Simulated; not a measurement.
# CH4NS at 6 levels of theory: results, times and hardware

CH4NS has 7 atoms, and is taken here with a charge of +1 and with spin multiplicity 1. A run at the CCSD(T)/def2-TZVPP level (160 basis functions) finished in 11 s, on 2 threads of an Intel Xeon 6975P-C (Granite Rapids).

Neighbour distances: C–N 1.14 Å, S–H 1.35 to 1.54 Å, C–H 1.08 Å. No bond of normal length joins CHN and H3S, which come within 1.41 Å. Single points, computed with an electronic-structure code. Settings: def2-TZVPP (160 functions). Hardware for each run: 2 threads of an Intel Xeon 6975P-C (Granite Rapids).

| Method | Energy (hartree) | Correlation energy (hartree) | HOMO–LUMO gap (eV) | Wall time | Notes |
| --- | --- | --- | --- | --- | --- |
| PBE-D4 | −492.89818 | – | – | 1.2 s |  |
| r²SCAN-D4 | −493.09850 | – | – | 1.6 s |  |
| B3LYP-D4 | −493.21070 | – | – | 1.6 s |  |
| PBE0-D4 | −492.92906 | – | 9.48 | 1.6 s |  |
| ωB97M-V | −493.11631 | – | – | 3.1 s |  |
| CCSD(T) | −492.52172 | −0.59660 | – | 11 s | 7 frozen orbitals |

With matching settings and hardware, r²SCAN-D4 took about 1.3 times as long as PBE-D4, ωB97M-V about 2.6 times and CCSD(T) about 8.7 times.

The CCSD(T) run was launched with `dft run in.yaml --threads 2 --pin off --events-out ev --progress --plain --max-ram 4352MiB`.

Each time is the wall time of a single run on a shared host, where other jobs can slow it. The times of the program are those of a development build of December 2026. Unless noted, its times include a search for a lower state from other starts. Results belong to these settings; their convergence is not shown here.
